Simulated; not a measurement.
The cost of calculations on C4H3F3O2

C4H3F3O2 (SMILES O=CC1OC1C(F)(F)F) has 12 atoms, and is taken here as neutral and with spin multiplicity 1. A run at the CCSD(T)/def2-SVP level (141 basis functions) took 50 s, on 2 threads of an Intel Xeon Platinum 8488C (Sapphire Rapids). Every run below took under a minute.

Neighbour distances: C–F 1.33 Å, C–O 1.20 to 1.42 Å, C–C 1.47 to 1.51 Å, C–H 1.10 to 1.12 Å. Single points, computed with an electronic-structure code. Each run used 2 threads of an Intel Xeon Platinum 8488C (Sapphire Rapids).

Method   Basis                       Energy (hartree)  Correlation energy (hartree)  Wall time  Notes
MP2      def2-TZVPP (321 functions)  −603.29692        −1.82725                      12 s       9 frozen orbitals
CCSD(T)  def2-SVP (141 functions)    −602.23772        −1.50023                      50 s       9 frozen orbitals

No ratio is drawn from the two times, since the runs differ in settings.

Another geometry was used too. Neighbour distances: C–F 1.33 to 1.34 Å, C–O 1.19 to 1.40 Å, C–C 1.48 to 1.52 Å, C–H 1.09 to 1.10 Å. Single point, run with an electronic-structure code. Settings: def2-SVP (141 functions); no search from other starts. r²SCAN-D4 took 2.0 s on 2 threads of an Intel Xeon Platinum 8488C (Sapphire Rapids). Result: energy −603.41172 hartree, HOMO–LUMO gap 4.20 eV.

The CCSD(T)/def2-SVP run was launched with:
    dft run input.yaml --threads 2 --pin off --max-ram 5220MiB --events-out events.jsonl --progress --plain --runs-dir runs

Each time is the wall time of a single run on a host shared with other jobs, which makes it rough. The program was a development build of December 2026, and later builds may differ in speed. Unless noted, its times include a search for a lower state from other starts. Results belong to these settings; their convergence is not shown here.
